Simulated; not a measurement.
# C3H7NOSi2: results and run times by method

C3H7NOSi2 (SMILES C#C[SiH2]N([SiH3])C=O) has 14 atoms, and is taken here as neutral and with spin multiplicity 3, which need not be its ground state. A run at the PBE0/def2-SVPD level (207 basis functions) took 31 s, on 2 threads of an Intel Xeon Platinum 8375C (Ice Lake). Every run below took under a minute.

Neighbour distances include: Si–N 1.79 to 1.80 Å, Si–C 1.83 Å, C–O 1.22 Å, C–N 1.39 Å. Single point, run with an electronic-structure code. Settings: def2-SVPD (207 functions); unrestricted. PBE0 took 31 s on 2 threads of an Intel Xeon Platinum 8375C (Ice Lake). Result: energy −826.41176 hartree.

Another geometry was used too. Neighbour distances include: Si–N 1.74 to 1.79 Å, Si–C 1.84 Å, C–O 1.21 Å, C–N 1.33 Å. Single point, computed with an electronic-structure code. Settings: def2-SVP (141 functions); unrestricted; no search from other starts. r²SCAN-D4 took 13 s on 2 threads of an Intel Xeon Platinum 8375C (Ice Lake). Result: energy −826.72466 hartree.

The PBE0/def2-SVPD run was launched with `dft run input.yaml --threads 2 --pin off --max-ram 5220MiB --events-out events.jsonl --progress --plain --runs-dir runs`.

Each time is the wall time of a single run on a host shared with other jobs, which makes it rough. The times of the program are those of a development build of December 2026. Unless noted, its times include a search for a lower state from other starts. The results hold for the settings shown, and need not be converged.
